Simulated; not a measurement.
# AsPH: results and run times by method

AsPH has 3 atoms, and is taken here with a charge of +1 and with spin multiplicity 3, which need not be its ground state. A run at the CCSD(T)/def2-QZVPP level (189 basis functions) needed 35 min, on 1 thread of an Arm Neoverse V1.

Neighbour distances: As–P 2.11 Å, P–H 1.43 Å. Single points, computed with an electronic-structure code.

| Method | Basis | Energy (hartree) | Correlation energy (hartree) | Wall time | Hardware | Notes |
| --- | --- | --- | --- | --- | --- | --- |
| BLYP | def2-QZVPP (189 functions) | −2577.57227 | – | 30 s | 1 thread, Arm Neoverse V1 | unrestricted |
| PBE | def2-QZVPP (189 functions) | −2577.01898 | – | 30 s | 1 thread, Arm Neoverse V1 | unrestricted |
| B97M-V | def2-QZVPP (189 functions) | −2577.00336 | – | 90 s | 1 thread, Arm Neoverse V1 | unrestricted |
| r²SCAN | def2-QZVPP (189 functions) | −2577.46888 | – | 2.2 min | 1 thread, Arm Neoverse V1 | unrestricted |
| HF | def2-QZVPP (189 functions) | −2575.25170 | – | 87 s | 1 thread, Arm Neoverse V1 | unrestricted |
| B3LYP | def2-QZVPP (189 functions) | −2577.57108 | – | 21 s | 1 thread, Arm Neoverse V1 | unrestricted |
| PBE0 | def2-QZVPP (189 functions) | −2577.10555 | – | 21 s | 1 thread, Arm Neoverse V1 | unrestricted |
| ωB97M-V | def2-QZVPP (189 functions) | −2577.36070 | – | 1.8 min | 1 thread, Arm Neoverse V1 | unrestricted |
| B2PLYP | def2-QZVPP (189 functions) | −2576.97478 | – | 32 s | 1 thread, Arm Neoverse V1 | 19 frozen orbitals; unrestricted |
| CCSD(T) | def2-TZVPP (104 functions) | −2575.45025 | −0.25977 | 32 s | 1 × NVIDIA H100 + 2 threads, AMD EPYC 7R13 (Zen 3) | 19 frozen orbitals; restricted open-shell |
| CCSD(T) | def2-QZVPP (189 functions) | −2575.52000 | −0.27455 | 35 min | 1 thread, Arm Neoverse V1 | 19 frozen orbitals; restricted open-shell |

No ratio to PBE/def2-QZVPP is drawn for the higher levels, because of different hardware or settings or searches for a lower state.

The CCSD(T)/def2-QZVPP run was launched with `dft run in.yaml --threads 1 --pin off --events-out ev --progress --plain --max-ram 2393MiB`.

Times are wall-clock times, each measured once on a shared host, where other jobs can slow it. Other jobs may have used the GPU too. The times of the program are those of a development build of December 2026. Unless noted, its times include a search for a lower state from other starts. Results belong to these settings; their convergence is not shown here.
